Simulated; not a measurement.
How long does r²SCAN take for NaSi2OCl2?

NaSi2OCl2 has 6 atoms, and is taken here as neutral and with spin multiplicity 2. A run at the r²SCAN-D4/def2-SVP level (101 basis functions) finished in 6.6 s, on 2 threads of an Arm Neoverse V1.

Neighbour distances include: Si–Cl 2.21 Å, Na–Cl 2.48 Å, Na–Si 2.81 to 3.03 Å, Si–O 1.59 to 1.68 Å. Single points, run with an electronic-structure code. Settings: unrestricted. Each run used 2 threads of an Arm Neoverse V1.

Method     Basis                     Energy (hartree)  Wall time  Notes
r²SCAN-D4  def2-SVP (101 functions)  −1736.28520       6.6 s      no search from other starts
HF         STO-3G (50 functions)     −1714.25775       0.97 s

No cost ratio is given, since the runs differ in settings.

The r²SCAN-D4/def2-SVP run was launched with:
    dft run input.yaml --threads 2 --pin off --max-ram 4350MiB --events-out events.jsonl --progress --plain --runs-dir runs

Times are wall-clock times, each measured once on a host shared with other jobs, which makes it rough. The program was a development build of December 2026, and later builds may differ in speed. Unless noted, its times include a search for a lower state from other starts. The results hold for the settings shown, and need not be converged.
